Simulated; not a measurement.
# Timings for CdZnS2: PBE, G₀W₀@PBE and more

The system is a crystal of composition CdZnS2. A run at the G₀W₀@PBE level (4 atoms, 4×4×4 k mesh) needed 8.2 min, on 2 threads of an Arm Neoverse N1. Every run below took under ten minutes.

Cell: 4 atoms, space group P-4m2, edges of 3.957, 3.957 and 5.701 Å, angles of 90°, 22.32 Å³ per atom. Single points, run with an electronic-structure code. Settings: no spin polarisation.

| Method | Basis | k mesh | Gap (eV) | Pressure (GPa) | Largest force (eV/Å) | Wall time | Hardware | Notes |
| --- | --- | --- | --- | --- | --- | --- | --- | --- |
| PBE | PAW, 420 eV | 4×4×4 | 1.44 | 1.8 | 0.030 | 2.1 s | 4 threads, Arm Neoverse N1 | also forces and stress |
| r²SCAN | PAW, 500 eV | 6×6×4 | 1.93 | 0.0 | 0.000 | 21 s | 2 threads, Arm Neoverse N1 | also forces, stress, bands on a path and fields on a grid |
| HSE06 | PAW, 420 eV | 4×4×4 | 2.55 | 0.8 | 0.117 | 2.6 min | 2 threads, Arm Neoverse N1 | also forces, stress and bands on a path |
| PBE0 | PAW, 420 eV | 4×4×4 | 3.21 | 0.6 | 0.115 | 2.6 min | 2 threads, Arm Neoverse N1 | also forces, stress and bands on a path |
| G₀W₀@PBE | PAW, 420 eV | 4×4×4 | 2.37 | – | – | 8.2 min | 2 threads, Arm Neoverse N1 | 266 empty bands; screening to 120 eV; contour deformation |

No ratio to PBE is drawn for the higher levels, since the runs differ in hardware and settings. From PBE to HSE06 the gap goes from 1.44 to 2.55 eV. The 2.37 eV of G₀W₀@PBE is a quasiparticle gap; its starting point has 1.44 eV.

Starting cell: 4 atoms, space group P-4m2, edges of 3.995, 3.995 and 5.748 Å, angles of 90°, 22.93 Å³ per atom. Relaxations of cell and atoms, computed with an electronic-structure code. Settings: a 6×6×4 k mesh; no spin polarisation. Each run used 2 threads of an Arm Neoverse N1.

| Method | Basis | Relaxed volume (Å³/atom) | Gap (eV) | Wall time |
| --- | --- | --- | --- | --- |
| LDA | PAW, 420 eV | 21.07 | 1.36 | 27 s |
| r²SCAN | PAW, 500 eV | 22.32 | 1.93 | 70 s |

No cost ratio is given, since the runs differ in settings.

The G₀W₀@PBE run was launched with `dft run input.yaml --threads 2 --pin off --max-ram 2211MiB --backend cpu --events-out ev --progress --plain --runs-dir out`.

Times are wall-clock times, each measured once on a host shared with other jobs, which makes it rough. The program was a development build of December 2026, and later builds may differ in speed. Gaps are read on the k mesh, which can miss the band edges. The results hold for the settings shown, and need not be converged.
